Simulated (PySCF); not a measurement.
# P2F4: results and run times by method

P2F4 (SMILES FP(F)P(F)F) has 6 atoms, and is taken here as neutral and with spin multiplicity 1. An NMR calculation at the B3LYP/pcSseg-2 level (230 basis functions) needed 26 s in PySCF, on 1 thread of an Arm Neoverse V2. Every run below took under a minute.

Neighbour distances: P–P 2.28 Å, P–F 1.61 to 1.62 Å. NMR calculations, run with PySCF 2.14.0 (with in-house routines). Settings: pcSseg-2 (230 functions); density fitting. Hardware for each run: 1 thread of an Arm Neoverse V2.

| Method | HOMO–LUMO gap (eV) | Wall time |
| --- | --- | --- |
| B97-D | 3.65 | 23 s |
| KT2 | 3.44 | 20 s |
| B3LYP | 5.19 | 26 s |
| PBE0 | 5.60 | 24 s |
| ωB97X-D | 9.18 | 19 s |

At the same numerical settings on the same kind of machine, PBE0 took about as long as B97-D.

Each time is the wall time of a single run on a host shared with other jobs, which makes it rough. Results belong to these settings; their convergence is not shown here.
